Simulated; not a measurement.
# Timings for C3H9BSi: LDA, CCSD(T) and more

C3H9BSi (SMILES CC1B[SiH2]C1) has 14 atoms, and is taken here as neutral and with spin multiplicity 1. A run at the CCSD(T)/def2-TZVPP level (292 basis functions) finished in 4.1 min, on 4 threads of an Arm Neoverse V1. Every run below took under five minutes.

Neighbour distances include: Si–C 1.90 Å, B–Si 2.02 Å, C–C 1.52 to 1.55 Å, B–C 1.57 Å. Single points, computed with an electronic-structure code. Each run used 4 threads of an Arm Neoverse V1.

| Method | Basis | Energy (hartree) | Correlation energy (hartree) | HOMO–LUMO gap (eV) | Dipole (D) | Wall time | Notes |
| --- | --- | --- | --- | --- | --- | --- | --- |
| LDA | def2-TZVPP (292 functions) | −431.48846 | – | 3.19 | – | 1.7 s |  |
| revPBE-D4 | def2-TZVPP (292 functions) | −434.00942 | – | 3.40 | – | 2.8 s |  |
| B97M-V | def2-TZVPP (292 functions) | −434.02488 | – | 3.87 | – | 13 s |  |
| r²SCAN-D4 | def2-TZVPP (292 functions) | −433.96103 | – | 3.88 | 1.04 | 6.5 s | also forces |
| HSE06-D4 | def2-TZVPP (292 functions) | −433.76620 | – | 4.69 | – | 4.2 s |  |
| LC-ωPBE | def2-TZVPP (292 functions) | −433.89526 | – | 10.46 | – | 3.5 s |  |
| PBE0-D4 | def2-TZVPP (292 functions) | −433.78331 | – | 5.48 | – | 3.8 s |  |
| B2PLYP | def2-TZVPP (292 functions) | −433.81240 | – | – | – | 8.0 s | 9 frozen orbitals |
| MP2 | def2-QZVPP (568 functions) | −433.26539 | −0.78541 | – | – | 37 s | 9 frozen orbitals |
| RPA@PBE | def2-TZVPP (292 functions) | −433.71042 | −1.29978 | – | – | 7.5 s | 9 frozen orbitals |
| CCSD(T) | def2-TZVPP (292 functions) | −433.29608 | −0.83150 | – | – | 4.1 min | 9 frozen orbitals |

With matching settings and hardware, B2PLYP/def2-TZVPP took about 4.7 times as long as LDA/def2-TZVPP, RPA@PBE/def2-TZVPP about 4.4 times and CCSD(T)/def2-TZVPP about 150 times. No ratio to LDA/def2-TZVPP is drawn for r²SCAN-D4/def2-TZVPP or MP2/def2-QZVPP, since the runs differ in settings.

The CCSD(T)/def2-TZVPP run was launched with `dft run in.yaml --threads 4 --pin off --events-out ev --progress --plain --max-ram 10444MiB`.

Times are wall-clock times, each measured once on a shared host, where other jobs can slow it. The program was a development build of December 2026, and later builds may differ in speed. Unless noted, its times include a search for a lower state from other starts. The results hold for the settings shown, and need not be converged.
